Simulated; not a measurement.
# How long does r²SCAN take for ZnGaGeH3?

ZnGaGeH3 has 6 atoms, and is taken here as neutral and with spin multiplicity 1. A run at the r²SCAN-D4/def2-SVP level (110 basis functions) needed 2.6 s, on 2 threads of an Arm Neoverse V2.

Neighbour distances: Ga–Ge 2.63 Å, Zn–Ga 2.73 Å, Ge–H 1.59 to 1.67 Å. No bond of normal length joins ZnGaGeH2 and H, which come within 1.93 Å. Single points, computed with an electronic-structure code. Each run used 2 threads of an Arm Neoverse V2.

| Method | Basis | Energy (hartree) | HOMO–LUMO gap (eV) | Wall time | Notes |
| --- | --- | --- | --- | --- | --- |
| r²SCAN-D4 | def2-SVP (110 functions) | −5782.20593 | 2.90 | 2.6 s | no search from other starts |
| HF | STO-3G (57 functions) | −5711.42656 | – | 3.6 s |  |

No cost ratio is given, since the runs differ in settings.

The r²SCAN-D4/def2-SVP run was launched with `dft run input.yaml --threads 2 --pin off --max-ram 4350MiB --events-out events.jsonl --progress --plain --runs-dir runs`.

Times are wall-clock times, each measured once on a host shared with other jobs, which makes it rough. The program was a development build of December 2026, and later builds may differ in speed. Unless noted, its times include a search for a lower state from other starts. The results hold for the settings shown, and need not be converged.
